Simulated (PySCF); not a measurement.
# Timings for C3H5Cl3OSi: KT2 and PBE0

C3H5Cl3OSi (SMILES O=C[SiH2]CC(Cl)(Cl)Cl) has 13 atoms, and is taken here as neutral and with spin multiplicity 1. An NMR calculation at the PBE0/pcSseg-1 level (189 basis functions) needed 31 s in PySCF, on 1 thread of an Arm Neoverse V2. Every run below took under a minute.

Neighbour distances include: C–Cl 1.78 to 1.79 Å, Si–C 1.91 to 1.93 Å, C–O 1.20 Å, C–C 1.50 Å. NMR calculation with field gradients, computed with PySCF 2.14.0 (with in-house routines). Settings: pcSseg-1 (189 functions); density fitting. PBE0 took 31 s on 1 thread of an Arm Neoverse V2. Result: mean C shielding 49.3 ppm, mean H shielding 26.27 ppm, HOMO–LUMO gap 5.58 eV.

Neighbour distances include: C–Cl 1.78 to 1.79 Å, Si–C 1.91 to 1.93 Å, C–O 1.20 Å, C–C 1.50 Å. NMR calculation, computed with PySCF 2.14.0 (with in-house routines). Settings: pcSseg-1 (189 functions); density fitting; continuum solvent, dimethylsulfoxide. KT2 took 15 s on 1 thread of an Intel Xeon 6975P-C (Granite Rapids). Result: mean C shielding 50.3 ppm, mean H shielding 26.05 ppm, HOMO–LUMO gap 3.21 eV.

Times are wall-clock times, each measured once on a shared host, where other jobs can slow it. The results hold for the settings shown, and need not be converged.
